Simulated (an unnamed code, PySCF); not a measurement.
# The cost of calculations on C4H5NO

C4H5NO (SMILES Cc1ccon1) has 11 atoms, and is taken here as neutral and with spin multiplicity 1. A run at the CCSD(T)/def2-TZVPP level (256 basis functions) took 3.7 min in the unnamed code, on 4 threads of an Arm Neoverse V1.

Neighbour distances include: N–O 1.38 Å, C–O 1.33 Å, C–N 1.31 Å, C–C 1.35 to 1.48 Å. Single points, run with the unnamed code. Each run used 4 threads of an Arm Neoverse V1.

| Method | Basis | Energy (hartree) | Correlation energy (hartree) | HOMO–LUMO gap (eV) | Dipole (D) | Wall time | Notes |
| --- | --- | --- | --- | --- | --- | --- | --- |
| BLYP-D4 | def2-TZVPP (256 functions) | −285.40035 | – | 5.27 | – | 2.3 s |  |
| revPBE-D4 | def2-TZVPP (256 functions) | −285.42347 | – | 5.34 | – | 2.3 s |  |
| B97M-V | def2-TZVPP (256 functions) | −285.44675 | – | 5.71 | – | 9.5 s |  |
| r²SCAN-D4 | def2-TZVPP (256 functions) | −285.31607 | – | 5.67 | 2.88 | 5.0 s | also forces |
| CAM-B3LYP-D4 | def2-TZVPP (256 functions) | −285.34152 | – | 9.90 | – | 3.5 s |  |
| HSE06-D4 | def2-TZVPP (256 functions) | −285.13391 | – | 6.64 | – | 3.3 s |  |
| PBE0-D4 | def2-TZVPP (256 functions) | −285.14911 | – | 7.43 | – | 3.0 s |  |
| PBE-QIDH | def2-TZVPP (256 functions) | −285.09295 | – | – | – | 6.5 s | 6 frozen orbitals |
| MP2 | def2-QZVPP (492 functions) | −284.90520 | −1.15076 | – | – | 32 s | 6 frozen orbitals |
| RPA@PBE | def2-TZVPP (256 functions) | −285.36562 | −1.68446 | – | – | 6.0 s | 6 frozen orbitals |
| CCSD(T) | def2-TZVPP (256 functions) | −284.89225 | −1.15025 | – | – | 3.7 min | 6 frozen orbitals |

With matching settings and hardware, PBE-QIDH/def2-TZVPP took about 2.9 times as long as BLYP-D4/def2-TZVPP, RPA@PBE/def2-TZVPP about 2.7 times and CCSD(T)/def2-TZVPP about 97 times. No ratio to BLYP-D4/def2-TZVPP is drawn for r²SCAN-D4/def2-TZVPP or MP2/def2-QZVPP, since the runs differ in settings.

Another geometry was used too. Neighbour distances include: N–O 1.35 Å, C–O 1.34 Å, C–N 1.31 Å, C–C 1.36 to 1.48 Å. Single points, computed with PySCF 2.14.0.

| Method | Basis | Energy (hartree) | Correlation energy (hartree) | HOMO–LUMO gap (eV) | Dipole (D) | Notes |
| --- | --- | --- | --- | --- | --- | --- |
| PBE | 6-31G* (94 functions) | −285.01303 | – | 5.43 | 2.72 |  |
| r²SCAN | 6-31G* (94 functions) | −285.19143 | – | 5.78 | 2.87 |  |
| PBE0 | 6-31G* (94 functions) | −285.02802 | – | 7.59 | 2.92 |  |
| MP2 | 3-21G (64 functions) | −282.61935 | −0.58706 | – | – | 6 frozen orbitals; also forces |
| CCSD(T) | 6-31G* (94 functions) | −284.53773 | −0.90914 | – | – | 6 frozen orbitals |

The CCSD(T)/def2-TZVPP run was launched with `dft run in.yaml --threads 4 --pin off --events-out ev --progress --plain --max-ram 10444MiB`.

Each time is the wall time of a single run on a shared host, where other jobs can slow it. The times of the unnamed code are those of a development build of December 2026. Unless noted, its times include a search for a lower state from other starts. The results hold for the settings shown, and need not be converged.
